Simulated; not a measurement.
# What PBE and CCSD(T) cost for BeO

BeO has 2 atoms, and is taken here as neutral and with spin multiplicity 3, which need not be its ground state. A run at the CCSD(T)/def2-QZVPP level (93 basis functions) took 3.0 s, on 4 threads of an Arm Neoverse V2. Every run below took under a minute.

Neighbour distances: Be–O 1.47 Å. The geometry need not be a minimum. Single points, run with an electronic-structure code.

| Method | Basis | Energy (hartree) | Correlation energy (hartree) | Wall time | Hardware | Notes |
| --- | --- | --- | --- | --- | --- | --- |
| PBE | 6-31G (18 functions) | −89.73179 | – | 0.66 s | 1 thread, Arm Neoverse N1 | unrestricted |
| revPBE | 6-31G (18 functions) | −89.81948 | – | 0.66 s | 1 thread, Arm Neoverse N1 | unrestricted |
| r²SCAN | 6-31G (18 functions) | −89.80003 | – | 2.3 s | 1 thread, Arm Neoverse N1 | unrestricted |
| HF | 6-31G (18 functions) | −89.42780 | – | 0.15 s | 1 thread, Arm Neoverse N1 | unrestricted |
| B3LYP | 6-31G (18 functions) | −89.85289 | – | 0.57 s | 1 thread, Arm Neoverse N1 | unrestricted |
| HSE06 | 6-31G (18 functions) | −89.73446 | – | 0.75 s | 1 thread, Arm Neoverse N1 | unrestricted |
| ωB97M-V | 6-31G (18 functions) | −89.81283 | – | 4.2 s | 1 thread, Arm Neoverse N1 | unrestricted |
| B2PLYP | 6-31G (18 functions) | −89.74642 | – | 0.66 s | 1 thread, Arm Neoverse N1 | 2 frozen orbitals; unrestricted |
| RPA@PBE | 6-31G (18 functions) | −89.60057 | −0.18558 | 1.1 s | 1 thread, Arm Neoverse N1 | 2 frozen orbitals; unrestricted |
| SC-NEVPT2(4,4) | 6-31G (18 functions) | −89.52793 | – | 0.48 s | 1 thread, Arm Neoverse N1 | frozen core; restricted open-shell |
| CCSD(T) | 6-31G (18 functions) | −89.53735 | −0.10955 | 0.81 s | 1 thread, Arm Neoverse N1 | 2 frozen orbitals; unrestricted |
| CCSD(T) | def2-QZVPP (93 functions) | −89.73895 | −0.24435 | 3.0 s | 4 threads, Arm Neoverse V2 | 2 frozen orbitals; unrestricted |
| CCSDT(Q) | 6-31G (18 functions) | −89.53803 | −0.11023 | 3.7 s | 1 thread, Arm Neoverse N1 | 2 frozen orbitals; unrestricted |
| CCSDTQ | 6-31G (18 functions) | −89.53800 | −0.11019 | 28 s | 1 thread, Arm Neoverse N1 | 2 frozen orbitals; unrestricted |
| full CI | 6-31G (18 functions) | −89.53798 | – | 9.0 s | 1 thread, Arm Neoverse N1 | 2 frozen orbitals; restricted open-shell |

No ratio to PBE/6-31G is drawn for the higher levels, because of different hardware or settings or searches for a lower state. CCSDTQ/6-31G lies 0.65 millihartree below CCSD(T)/6-31G.

The CCSD(T)/def2-QZVPP run was launched with `dft run in.yaml --threads 4 --pin off --events-out ev --progress --plain --max-ram 9574MiB`.

Times are wall-clock times, each measured once on a host shared with other jobs, which makes it rough. The times of the program are those of a development build of December 2026. Unless noted, its times include a search for a lower state from other starts. The results hold for the settings shown, and need not be converged.
